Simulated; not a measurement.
Hf32P2O62 at 2 levels of theory: results, times and hardware

The system is a supercell of composition Hf32P2O62 with a charge of −2 per cell. A run at the HSE06 level (96 atoms, 1×1×1 shifted k mesh) finished in 2.6 min, on one NVIDIA H100 GPU and 4 threads of an AMD EPYC 7R13 (Zen 3). Every run below took under five minutes.

Cell: 96 atoms, edges of 10.192, 10.353 and 10.541 Å, angles of 90°, 99.6° and 90°, 11.42 Å³ per atom. Single point with forces, populations and analysis of states, run with an electronic-structure code. Settings: plane waves to 420 eV with PAW; a 1×1×1 shifted k mesh; no spin polarisation; symmetry off. HSE06 took 2.6 min on one NVIDIA H100 GPU and 4 threads of an AMD EPYC 7R13 (Zen 3). Result: gap 2.48 eV, largest force 0.238 eV/Å.

Starting cell: 96 atoms, edges of 10.192, 10.353 and 10.541 Å, angles of 90°, 99.6° and 90°, 11.42 Å³ per atom. Its atoms' positions may differ from those above. Relaxation of the atoms, run with an electronic-structure code. Further output: populations. Settings: plane waves to 420 eV with PAW; a 1×1×1 shifted k mesh; no spin polarisation; symmetry off. PBEsol took 39 s on one NVIDIA H100 GPU and 4 threads of an AMD EPYC 7R13 (Zen 3). Result: gap 1.48 eV.

The HSE06 run was launched with:
    dft run in.yaml --threads 4 --pin off --max-ram 42750MiB --runs-dir r --events-out ev --progress --plain --backend cuda --devices 0, --max-vram 37GiB

Each time is the wall time of a single run on a host shared with other jobs, which makes it rough. Other jobs may have used the GPU too. The program was a development build of December 2026, and later builds may differ in speed. Gaps lie between the cell's highest filled and lowest empty level on the k mesh. The results hold for the settings shown, and need not be converged.
